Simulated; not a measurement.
# The cost of calculations on AlPNH

AlPNH has 4 atoms, and is taken here as neutral and with spin multiplicity 1. A run at the CCSDT(Q)/cc-pVDZ level (55 basis functions) needed 3.8 min, on 1 thread of an Arm Neoverse V1.

Neighbour distances: Al–P 2.30 Å, P–N 1.66 Å, Al–N 1.75 Å, Al–H 1.57 Å. Single points, computed with an electronic-structure code. Hardware for each run: 1 thread of an Arm Neoverse V1.

| Method | Basis | Energy (hartree) | Correlation energy (hartree) | Dipole (D) | Wall time | Notes |
| --- | --- | --- | --- | --- | --- | --- |
| PBE | cc-pVDZ (55 functions) | −638.71190 | – | – | 13 s | unrestricted |
| revPBE | cc-pVDZ (55 functions) | −638.93829 | – | – | 9.0 s | unrestricted |
| r²SCAN | cc-pVDZ (55 functions) | −638.98299 | – | 2.24 | 16 s | unrestricted; also forces |
| HF | cc-pVDZ (55 functions) | −637.61764 | – | – | 3.4 s | unrestricted |
| B3LYP | cc-pVDZ (55 functions) | −639.10235 | – | – | 11 s | unrestricted |
| PBE0 | cc-pVDZ (55 functions) | −638.75756 | – | 2.27 | 8.5 s | unrestricted; also forces |
| ωB97M-V | cc-pVDZ (55 functions) | −639.01956 | – | 2.30 | 18 s | unrestricted; also forces |
| B2PLYP | cc-pVDZ (55 functions) | −638.76524 | – | – | 8.0 s | 11 frozen orbitals; unrestricted |
| MP2 | def2-SVP (55 functions) | −637.70314 | −0.31731 | – | 7.0 s | 11 frozen orbitals; unrestricted; also forces |
| RPA@PBE | cc-pVDZ (55 functions) | −638.13379 | −0.54769 | – | 17 s | 11 frozen orbitals; unrestricted |
| CCSD(T) | cc-pVDZ (55 functions) | −638.00190 | −0.38689 | – | 3.5 s | no frozen orbitals |
| CCSDT(Q) | cc-pVDZ (55 functions) | −637.99063 | −0.37299 | – | 3.8 min | 11 frozen orbitals; unrestricted |

No ratio to PBE/cc-pVDZ is drawn for the higher levels, because of different settings or searches for a lower state. ⟨S²⟩ of the unrestricted determinant reaches 0.48, against 0.00 for a pure spin state. The T1 diagnostic reaches 0.096, so coupled cluster is less dependable here than usual.

The CCSDT(Q)/cc-pVDZ run was launched with `dft run in.yaml --threads 1 --pin off --events-out ev --progress --plain --max-ram 2393MiB`.

Times are wall-clock times, each measured once on a shared host, where other jobs can slow it. The times of the program are those of a development build of December 2026. Unless noted, its times include a search for a lower state from other starts. Results belong to these settings; their convergence is not shown here.
